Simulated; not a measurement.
# BePH2: results and run times by method

BePH2 has 4 atoms, and is taken here with a charge of +1 and with spin multiplicity 5, which need not be its ground state. A run at the CCSD(T)/def2-QZVPP level (166 basis functions) took 12 s, on 4 threads of an Arm Neoverse V1. Every run below took under a minute.

Neighbour distances: Be–P 2.36 Å, P–H 1.43 Å, Be–H 1.40 Å. Single points, run with an electronic-structure code. Settings: def2-QZVPP (166 functions); unrestricted.

| Method | Energy (hartree) | Correlation energy (hartree) | Wall time | Hardware | Notes |
| --- | --- | --- | --- | --- | --- |
| BLYP | −356.74995 | – | 5.5 s | 1 thread, Arm Neoverse V1 |  |
| PBE | −356.56293 | – | 5.5 s | 1 thread, Arm Neoverse V1 |  |
| B97M-V | −356.68077 | – | 14 s | 1 thread, Arm Neoverse V1 |  |
| r²SCAN | −356.72548 | – | 7.0 s | 1 thread, Arm Neoverse V1 |  |
| HF | −356.07040 | – | 5.5 s | 1 thread, Arm Neoverse V1 |  |
| B3LYP | −356.77913 | – | 4.2 s | 1 thread, Arm Neoverse V1 |  |
| PBE0 | −356.59621 | – | 4.0 s | 1 thread, Arm Neoverse V1 |  |
| ωB97M-V | −356.69845 | – | 16 s | 1 thread, Arm Neoverse V1 |  |
| B2PLYP | −356.60521 | – | 7.5 s | 1 thread, Arm Neoverse V1 | 6 frozen orbitals |
| CCSD(T) | −356.23485 | −0.16445 | 12 s | 4 threads, Arm Neoverse V1 | 6 frozen orbitals |

No ratio to PBE is drawn for the higher levels, because of different hardware or searches for a lower state.

The CCSD(T) run was launched with `dft run in.yaml --threads 4 --pin off --events-out ev --progress --plain --max-ram 9574MiB`.

Times are wall-clock times, each measured once on a shared host, where other jobs can slow it. The program was a development build of December 2026, and later builds may differ in speed. Unless noted, its times include a search for a lower state from other starts. The results hold for the settings shown, and need not be converged.
